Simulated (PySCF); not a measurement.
# What ωB97X and PBE0 cost for GeHCl4

GeHCl4 (SMILES [Cl][GeH-]([Cl])([Cl])[Cl]) has 6 atoms, and is taken here with a charge of −1 and with spin multiplicity 1. An NMR calculation at the PBE0/pcSseg-1 level (142 basis functions) needed 11 s in PySCF, on 1 thread of an Arm Neoverse V1. Every run below took under a minute.

Neighbour distances: Ge–Cl 2.27 to 2.28 Å, Ge–H 1.55 Å. NMR calculation, computed with PySCF 2.14.0 (with in-house routines). Settings: pcSseg-1 (142 functions); density fitting. PBE0 took 11 s on 1 thread of an Arm Neoverse V1. Result: mean H shielding 23.68 ppm, HOMO–LUMO gap 6.13 eV.

The geometry is the same as above. Single point, run with PySCF 2.14.0 (with in-house routines). Settings: ma-def2-SVP (129 functions); density fitting. ωB97X-D3(BJ) took 5.9 s on 1 thread of an Arm Neoverse V1. Result: energy −3917.81404 hartree, HOMO–LUMO gap 10.21 eV.

Each time is the wall time of a single run on a shared host, where other jobs can slow it. Results belong to these settings; their convergence is not shown here.
